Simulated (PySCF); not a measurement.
# How long does PBE0 take for C9H21ClO3Ti?

C9H21ClO3Ti (SMILES CC(C)[O][Ti]([Cl])([O]C(C)C)[O]C(C)C) has 35 atoms, and is taken here as neutral and with spin multiplicity 1. An NMR calculation at the PBE0/pcSseg-1 level (378 basis functions) finished in 2.6 min in PySCF, on 2 threads of an Intel Xeon Platinum 8375C (Ice Lake). Every run below took under five minutes.

Neighbour distances include: Ti–Cl 2.24 Å, Ti–O 1.76 Å, C–O 1.41 Å, C–C 1.52 Å. NMR calculations, computed with PySCF 2.14.0 (with in-house routines). Settings: pcSseg-1 (378 functions); density fitting. Hardware for each run: 2 threads of an Intel Xeon Platinum 8375C (Ice Lake).

| Method | Mean C shielding (ppm) | Mean H shielding (ppm) | HOMO–LUMO gap (eV) | Wall time | Notes |
| --- | --- | --- | --- | --- | --- |
| KT3 | 136.7 | 29.51 | 4.07 | 2.3 min |  |
| PBE0 | 139.0 | 29.50 | 6.44 | 2.6 min | also a triplet excitation |

No cost ratio is given, since the runs differ in settings.

Each time is the wall time of a single run on a host shared with other jobs, which makes it rough. The results hold for the settings shown, and need not be converged.
